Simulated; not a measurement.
# The cost of calculations on C2H8GeSi

C2H8GeSi has 12 atoms, and is taken here with a charge of +1 and with spin multiplicity 2. A run at the B2PLYP/def2-SVP level (118 basis functions) finished in 20 s, on 4 threads of an Intel Xeon Platinum 8259CL (Cascade Lake). Every run below took under a minute.

Neighbour distances include: Ge–Si 2.70 Å, Ge–C 1.99 Å, Si–C 1.89 Å, Ge–H 1.54 Å. Single points, computed with an electronic-structure code. Settings: def2-SVP (118 functions); unrestricted. Each run used 4 threads of an Intel Xeon Platinum 8259CL (Cascade Lake).

| Method | Energy (hartree) | Wall time | Notes |
| --- | --- | --- | --- |
| B3LYP5 | −2446.55884 | 4.1 s | also forces |
| B2PLYP | −2446.13782 | 20 s | 16 frozen orbitals |

No cost ratio is given, since the runs differ in settings.

The B2PLYP run was launched with `dft run in.yaml --threads 4 --pin off --events-out ev --progress --plain --max-ram 10444MiB`.

Each time is the wall time of a single run on a host shared with other jobs, which makes it rough. The times of the program are those of a development build of December 2026. Unless noted, its times include a search for a lower state from other starts. Results belong to these settings; their convergence is not shown here.
